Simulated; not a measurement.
H2TeS2 at 6 levels of theory: results, times and hardware

H2TeS2 has 5 atoms, and is taken here as neutral and with spin multiplicity 1. A run at the CCSD(T)/def2-TZVPP level (162 basis functions) needed 49 s, on 2 threads of an Arm Neoverse V2.

Neighbour distances: Te–S 2.52 Å, S–S 1.94 Å, Te–H 1.66 Å, S–H 1.36 Å. Single points, run with an electronic-structure code. Settings: def2-TZVPP (162 functions); core potential. Hardware for each run: 2 threads of an Arm Neoverse V2.

Method     Energy (hartree)  Correlation energy (hartree)  HOMO–LUMO gap (eV)  Wall time  Notes
PBE-D4     −1065.27843       –                             –                   1.6 s
r²SCAN-D4  −1065.66691       –                             –                   4.6 s
B3LYP-D4   −1065.74724       –                             –                   2.2 s
PBE0-D4    −1065.35027       –                             3.55                2.6 s
ωB97M-V    −1065.52900       –                             –                   9.0 s
CCSD(T)    −1064.07656       −0.86686                      –                   49 s       14 frozen orbitals

On like hardware and at like settings, r²SCAN-D4 took about 3.0 times as long as PBE-D4, ωB97M-V about 5.8 times and CCSD(T) about 32 times.

The CCSD(T) run was launched with:
    dft run in.yaml --threads 2 --pin off --events-out ev --progress --plain --max-ram 4352MiB

Times are wall-clock times, each measured once on a shared host, where other jobs can slow it. The program was a development build of December 2026, and later builds may differ in speed. Unless noted, its times include a search for a lower state from other starts. The results hold for the settings shown, and need not be converged.
